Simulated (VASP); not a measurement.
# How long does r²SCAN take for ZrTi?

The system is a crystal of composition ZrTi. A relaxation of cell and atoms at the r²SCAN level (2 atoms, 9×9×6 k mesh) needed 4.6 min in VASP, with 1 MPI rank on an Intel Xeon 6975P-C (Granite Rapids).

Starting cell: 2 atoms, space group P4/mmm, edges of 3.112, 3.112 and 4.198 Å, angles of 90°, 20.33 Å³ per atom. Relaxations of cell and atoms, computed with VASP 6.6.1. Settings: no spin polarisation.
- LDA (plane waves to 500 eV with PAW (Ti_sv, Zr_sv); 11×11×8 mesh): 3.1 min with 1 MPI rank on an Intel Xeon; relaxed volume 18.84 Å³/atom, no gap
- PBEsol (plane waves to 500 eV with PAW (Ti_sv, Zr_sv); 11×11×8 mesh): 88 s with 1 MPI rank on an Intel Xeon; relaxed volume 19.51 Å³/atom, no gap
- r²SCAN (plane waves to 600 eV with PAW (Ti_sv, Zr_sv); 9×9×6 mesh): 4.6 min with 1 MPI rank on an Intel Xeon 6975P-C (Granite Rapids); relaxed volume 20.36 Å³/atom, no gap

No ratio to LDA is drawn for r²SCAN, since the runs differ in hardware and settings.

The r²SCAN run was launched with `mpirun -np 1 vasp_std > vasp.out`.

Each time is the wall time of a single run on a host shared with other jobs, which makes it rough. Results belong to these settings; their convergence is not shown here.
